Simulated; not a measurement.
# How long does PBE0 take for Ga4S5?

Ga4S5 has 9 atoms, and is taken here as neutral and with spin multiplicity 3, which need not be its ground state. A run at the PBE0-D4/def2-SVP level (218 basis functions) finished in 22 s, on 4 threads of an Arm Neoverse V2.

Neighbour distances: Ga–S 2.15 to 2.40 Å, S–S 2.12 Å. Single points, run with an electronic-structure code. Settings: def2-SVP (218 functions); unrestricted; no search from other starts. Each run used 4 threads of an Arm Neoverse V2.

| Method | Energy (hartree) | Wall time | Notes |
| --- | --- | --- | --- |
| PBE-D4 | −9687.04577 | 8.5 s | started from an earlier run |
| r²SCAN-D4 | −9688.87463 | 28 s | started from an earlier run |
| PBE0-D4 | −9687.33914 | 22 s |  |

No ratio to PBE-D4 is drawn for r²SCAN-D4 or PBE0-D4, because of different settings or a start from an earlier run.

The PBE0-D4 run was launched with `dft run in.yaml --threads 4 --pin off --events-out ev --progress --plain --max-ram 6963MiB`.

Times are wall-clock times, each measured once on a shared host, where other jobs can slow it. The times of the program are those of a development build of December 2026. The results hold for the settings shown, and need not be converged.
